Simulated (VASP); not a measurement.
VWC2 at 3 levels of theory: results, times and hardware

The system is a crystal of composition VWC2. A run at the r²SCAN level (4 atoms, 9×9×9 k mesh) took 40 min in VASP, with 1 MPI rank on an AMD EPYC (Zen 5).

Cell: 4 atoms, space group R-3m, edges of 5.236 Å, angles of 33.7°, 9.83 Å³ per atom. Single points with forces, stress and populations, computed with VASP 6.6.1. Settings: spin-polarised.

Method  Basis                        k mesh    Gap (eV)  Pressure (GPa)  Largest force (eV/Å)  Wall time  Hardware                                               Notes
PBE     PAW (C, V_sv, W_sv), 520 eV  9×9×9     –         −1.3            0.088                 6.5 min    1 MPI rank, Intel Xeon                                 total moment held
PBEsol  PAW (C, V_sv, W_sv), 520 eV  9×9×9     –         −9.9            0.095                 7.8 min    1 MPI rank, Intel Xeon                                 total moment held
r²SCAN  PAW (C, V_sv, W_sv), 660 eV  9×9×9     none      −4.3            0.165                 40 min     1 MPI rank, AMD EPYC (Zen 5)
r²SCAN  PAW (C, V_sv, W_sv), 520 eV  10×10×10  none      −4.0            0.150                 49 min     1 MPI rank, Intel Xeon Platinum 8259CL (Cascade Lake)

No ratio to PBE is drawn for r²SCAN (9×9×9 mesh) or r²SCAN (10×10×10 mesh), since the runs differ in hardware and settings. The times of r²SCAN (9×9×9 mesh) and r²SCAN (10×10×10 mesh) include a first step with PBE, which took 9.9 min and 14 min.

Each step of the r²SCAN (9×9×9 mesh) run was launched with:
    mpirun -np 1 vasp_std > vasp.out

Times are wall-clock times, each measured once on a shared host, where other jobs can slow it. The results hold for the settings shown, and need not be converged.
